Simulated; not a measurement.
# Sr3P4: results and run times by method

The system is a crystal of composition Sr3P4. A run at the r²SCAN level (14 atoms, 6×6×6 k mesh) needed 3.0 min, on 1 thread of an Intel Xeon 6975P-C (Granite Rapids). Every run below took under five minutes.

Cell: 14 atoms, space group Fdd2, edges of 9.194, 7.740 and 11.280 Å, angles of 54°, 42.9° and 83.1°, 26.16 Å³ per atom. Single points with forces and stress, computed with an electronic-structure code. Settings: no spin polarisation.
- PBE (plane waves to 420 eV with PAW; 4×4×4 mesh): 13 s on 4 threads of an Arm Neoverse V1; gap 0.89 eV, pressure 0.4 GPa, largest force 0.179 eV/Å
- r²SCAN (plane waves to 500 eV with PAW; 6×6×6 mesh; also populations, fields on a grid and field gradients): 3.0 min on 1 thread of an Intel Xeon 6975P-C (Granite Rapids); gap 1.12 eV, pressure 0.0 GPa, largest force 0.066 eV/Å

No ratio is drawn from the two times, since the runs differ in hardware and settings.

The r²SCAN run was launched with `dft run input.yaml --threads 1 --pin off --max-ram 2560MiB --backend cpu --events-out ev --progress --plain --runs-dir out`.

Times are wall-clock times, each measured once on a host shared with other jobs, which makes it rough. The program was a development build of December 2026, and later builds may differ in speed. Gaps are read on the k mesh, which can miss the band edges. Results belong to these settings; their convergence is not shown here.
